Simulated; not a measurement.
# How long does HSE06 take for TiSi22O48?

The system is a supercell of composition TiSi22O48 with a charge of −4 per cell. A run at the HSE06 level (71 atoms, 1×1×1 k mesh) took 14 s, on one NVIDIA H100 GPU and 4 threads of an AMD EPYC 7R13 (Zen 3). Every run below took under a minute.

Cell: 71 atoms, edges of 10.042, 10.042 and 11.019 Å, angles of 90°, 90° and 120°, 13.55 Å³ per atom. Single points with forces, computed with an electronic-structure code. Settings: no spin polarisation. Each run used one NVIDIA H100 GPU and 4 threads of an AMD EPYC 7R13 (Zen 3).
- PBE (plane waves to 420 eV with PAW (an earlier set); 1×1×1 shifted mesh): 3.0 s; gap 3.31 eV, largest force 0.035 eV/Å
- r²SCAN (plane waves to 500 eV with PAW (an earlier set); 1×1×1 mesh): 2.6 s; gap 3.67 eV, largest force 0.604 eV/Å
- HSE06 (plane waves to 420 eV with PAW (an earlier set); 1×1×1 mesh): 14 s; gap 4.81 eV, largest force 1.128 eV/Å

No ratio to PBE is drawn for r²SCAN or HSE06, since the runs differ in settings.

Times are wall-clock times, each measured once on a shared host, where other jobs can slow it. Other jobs may have used the GPU too. The times of the program are those of a development build of December 2026. Gaps lie between the cell's highest filled and lowest empty level on the k mesh. The 1×1×1 mesh is coarse, and a denser one would cost more. The results hold for the settings shown, and need not be converged.
